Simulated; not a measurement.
# Timings for Ta2N2: PBE, PBE0 and more

Ta2N2 has 4 atoms, and is taken here with a charge of +1 and with spin multiplicity 2. A run at the PBE0-D4/def2-TZVP level (142 basis functions) finished in 7.0 s, on 4 threads of an Arm Neoverse V2, building on an earlier run.

Neighbour distances: Ta–Ta 2.71 Å, Ta–N 1.86 Å. Single points, run with an electronic-structure code. Settings: def2-TZVP (142 functions); unrestricted; no search from other starts; core potential. Each run used 4 threads of an Arm Neoverse V2.
- PBE-D4 (started from an earlier run): 8.5 s; energy −223.28341 hartree
- r²SCAN-D4 (started from an earlier run): 14 s; energy −223.32808 hartree
- PBE0-D4 (started from an earlier run): 7.0 s; energy −223.16993 hartree
- ωB97M-V: 50 s; energy −223.09840 hartree

No ratio to PBE-D4 is drawn for r²SCAN-D4, PBE0-D4 or ωB97M-V, because of different settings or a start from an earlier run. ⟨S²⟩ of the unrestricted determinant reaches 1.67, against 0.75 for a pure spin state.

The PBE0-D4 run was launched with `dft run in.yaml --threads 4 --pin off --events-out ev --progress --plain --max-ram 3916MiB`.

Each time is the wall time of a single run on a host shared with other jobs, which makes it rough. The times of the program are those of a development build of December 2026. Results belong to these settings; their convergence is not shown here.
